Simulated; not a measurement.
# The cost of calculations on Cd48S47Cl

The system is a supercell of composition Cd48S47Cl with a charge of −1 per cell. A run at the HSE06 level (96 atoms, 1×1×1 shifted k mesh) needed 2.4 min, on one NVIDIA GB300 GPU and 8 threads of an Arm Neoverse V2. Every run below took under five minutes.

Cell: 96 atoms, edges of 12.371, 14.284 and 13.421 Å, angles of 90°, 24.70 Å³ per atom. Single point with forces, populations and analysis of states, run with an electronic-structure code. Settings: plane waves to 420 eV with PAW; a 1×1×1 shifted k mesh; no spin polarisation; symmetry off. HSE06 took 2.4 min on one NVIDIA GB300 GPU and 8 threads of an Arm Neoverse V2. Result: largest force 0.029 eV/Å.

At one k point in this cell, the results of HSE06 may be off.

Starting cell: 96 atoms, edges of 12.371, 14.284 and 13.421 Å, angles of 90°, 24.70 Å³ per atom. Its atoms' positions may differ from those above. Relaxation of the atoms, computed with an electronic-structure code. Further output: populations. Settings: plane waves to 420 eV with PAW; a 1×1×1 shifted k mesh; no spin polarisation; symmetry off. PBEsol took 11 s on one NVIDIA GB300 GPU and 8 threads of an Arm Neoverse V2. Result: gap 0.79 eV.

The HSE06 run was launched with `dft run in.yaml --threads 8 --pin off --max-ram 118750MiB --runs-dir r --events-out ev --progress --plain --backend cuda --devices 0,`.

Each time is the wall time of a single run on a shared host, where other jobs can slow it. Other jobs may have used the GPU too. The times of the program are those of a development build of December 2026. Gaps lie between the cell's highest filled and lowest empty level on the k mesh. Results belong to these settings; their convergence is not shown here.
